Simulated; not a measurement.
# Timings for AgO: PBE, CCSD(T) and more

AgO (SMILES [O][Ag]) has 2 atoms, and is taken here as neutral and with spin multiplicity 2. A run at the CCSD(T)/def2-QZVPP level (145 basis functions) took 77 s, on one NVIDIA H100 GPU and 2 threads of an AMD EPYC 7R13 (Zen 3).

Neighbour distances: Ag–O 2.00 Å. Single points, run with an electronic-structure code. Settings: unrestricted; core potential.

| Method | Basis | Energy (hartree) | Correlation energy (hartree) | Dipole (D) | Wall time | Hardware | Notes |
| --- | --- | --- | --- | --- | --- | --- | --- |
| LDA | def2-TZVPP (87 functions) | −221.33713 | – | – | 4.2 s | 2 threads, AMD EPYC 7R13 (Zen 3) |  |
| BLYP-D4 | def2-TZVPP (87 functions) | −222.11431 | – | – | 7.5 s | 2 threads, AMD EPYC 7R13 (Zen 3) |  |
| B97M-V | def2-TZVPP (87 functions) | −222.10928 | – | – | 13 s | 2 threads, AMD EPYC 7R13 (Zen 3) |  |
| r²SCAN-D4 | def2-TZVPP (87 functions) | −222.15617 | – | 4.52 | 7.0 s | 2 threads, AMD EPYC 7R13 (Zen 3) | also forces |
| HSE06-D4 | def2-TZVPP (87 functions) | −222.05101 | – | – | 6.5 s | 2 threads, AMD EPYC 7R13 (Zen 3) |  |
| PBE0-D4 | def2-TZVPP (87 functions) | −222.05504 | – | – | 6.5 s | 2 threads, AMD EPYC 7R13 (Zen 3) |  |
| ωB97X-V | def2-TZVPP (87 functions) | −222.08188 | – | – | 5.5 s | 2 threads, AMD EPYC 7R13 (Zen 3) |  |
| PBE-QIDH | def2-TZVPP (87 functions) | −221.98185 | – | – | 2.7 s | 2 threads, AMD EPYC 7R13 (Zen 3) | 1 frozen orbital |
| RPA@PBE | def2-TZVPP (87 functions) | −222.10292 | −1.22257 | – | 11 s | 2 threads, AMD EPYC 7R13 (Zen 3) | 1 frozen orbital |
| CCSD(T) | def2-TZVPP (87 functions) | −221.79912 | −0.86317 | – | 14 s | 2 threads, AMD EPYC 7R13 (Zen 3) | 1 frozen orbital |
| CCSD(T) | def2-QZVPP (145 functions) | −221.90750 | −0.96496 | – | 77 s | 1 × NVIDIA H100 + 2 threads, AMD EPYC 7R13 (Zen 3) | 1 frozen orbital |

No ratio to LDA/def2-TZVPP is drawn for the higher levels, because of different hardware or settings or searches for a lower state. A busy host probably lengthened the run of CCSD(T)/def2-QZVPP.

Neighbour distances: Ag–O 2.00 Å. Single points, computed with an electronic-structure code. Settings: def2-QZVPP (145 functions); unrestricted; core potential.

| Method | Energy (hartree) | Wall time | Hardware | Notes |
| --- | --- | --- | --- | --- |
| PBE | −222.08873 | 4.4 s | 1 × NVIDIA H100 + 2 threads, AMD EPYC 7R13 (Zen 3) |  |
| r²SCAN | −222.16337 | 3.3 s | 1 × NVIDIA H100 + 2 threads, AMD EPYC 7R13 (Zen 3) |  |
| HF | −220.94254 | 9.0 s | 1 thread, AMD EPYC 7R13 (Zen 3) |  |
| PBE0 | −222.06186 | 3.0 s | 1 × NVIDIA H100 + 2 threads, AMD EPYC 7R13 (Zen 3) |  |
| B2PLYP | −221.94993 | 7.0 s | 1 × NVIDIA H100 + 2 threads, AMD EPYC 7R13 (Zen 3) | 5 frozen orbitals |

No ratio to PBE is drawn for r²SCAN, PBE0 or B2PLYP, because of searches for a lower state.

Neighbour distances at the start: Ag–O 1.99 Å. Geometry optimisations, computed with an electronic-structure code. Settings: def2-TZVPP (87 functions); unrestricted; core potential. Hardware for each run: 2 threads of an Intel Xeon at 2.5 GHz (Skylake/Cascade Lake).

| Method | Energy (hartree) | Dipole (D) | Wall time | Notes |
| --- | --- | --- | --- | --- |
| PBE-D4 | −222.08130 | 4.18 | 36 s |  |
| r²SCAN-D4 | −222.15639 | 4.46 | 37 s |  |
| B3LYP-D4 | −222.19811 | 4.67 | 24 s |  |
| B2PLYP | −222.00767 | – | 65 s | 1 frozen orbital |

No ratio to PBE-D4 is drawn for r²SCAN-D4, B3LYP-D4 or B2PLYP, because of possibly different numbers of steps.

The CCSD(T)/def2-QZVPP run was launched with `dft run in.yaml --threads 2 --pin off --events-out ev --progress --plain --max-ram 32768MiB --backend cuda --devices 0, --max-vram 18GiB`.

Each time is the wall time of a single run on a host shared with other jobs, which makes it rough. Other jobs may have used the GPU too. The program was a development build of December 2026, and later builds may differ in speed. Unless noted, its times include a search for a lower state from other starts. Results belong to these settings; their convergence is not shown here.
